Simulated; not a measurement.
# How long does RPA@PBE take for Cu3?

Cu3 has 3 atoms, and is taken here with a charge of −1 and with spin multiplicity 3, which need not be its ground state. A run at the RPA@PBE/def2-TZVPD level (144 basis functions) took 9.5 s, on 4 threads of an Arm Neoverse N1, building on an earlier run. Every run below took under a minute.

Neighbour distances: Cu–Cu 2.37 Å. Single points, run with an electronic-structure code. Settings: unrestricted; no search from other starts. Each run used 4 threads of an Arm Neoverse N1.

| Method | Basis | Energy (hartree) | Correlation energy (hartree) | Wall time | Notes |
| --- | --- | --- | --- | --- | --- |
| PBE-D4 | def2-TZVPD (144 functions) | −4920.91550 | – | 4.0 s | started from an earlier run |
| revPBE-D4 | def2-TZVPD (144 functions) | −4921.34659 | – | 4.1 s | started from an earlier run |
| B97M-V | def2-TZVPD (144 functions) | −4920.60732 | – | 17 s | started from an earlier run |
| r²SCAN-D4 | def2-TZVPD (144 functions) | −4921.58890 | – | 11 s | started from an earlier run |
| HF | STO-3G (54 functions) | −4861.39242 | – | 9.0 s |  |
| LC-ωPBE | def2-TZVPD (144 functions) | −4920.95676 | – | 6.5 s | started from an earlier run |
| PBE0-D4 | def2-TZVPD (144 functions) | −4920.88309 | – | 9.5 s | started from an earlier run |
| ωB97M-V | def2-TZVPD (144 functions) | −4921.32690 | – | 26 s | started from an earlier run |
| RPA@PBE | def2-TZVPD (144 functions) | −4918.28302 | −1.64185 | 9.5 s | 27 frozen orbitals; started from an earlier run |

No ratio to PBE-D4/def2-TZVPD is drawn for the higher levels, because of a start from an earlier run. The highest filled level lies above zero in at least one run, where the extra charge is then held only by the finite basis. ⟨S²⟩ of the unrestricted determinant reaches 5.30, against 2.00 for a pure spin state.

The RPA@PBE/def2-TZVPD run was launched with `dft run in.yaml --threads 4 --pin off --events-out ev --progress --plain --max-ram 3916MiB`.

Times are wall-clock times, each measured once on a shared host, where other jobs can slow it. The times of the program are those of a development build of December 2026. The results hold for the settings shown, and need not be converged.
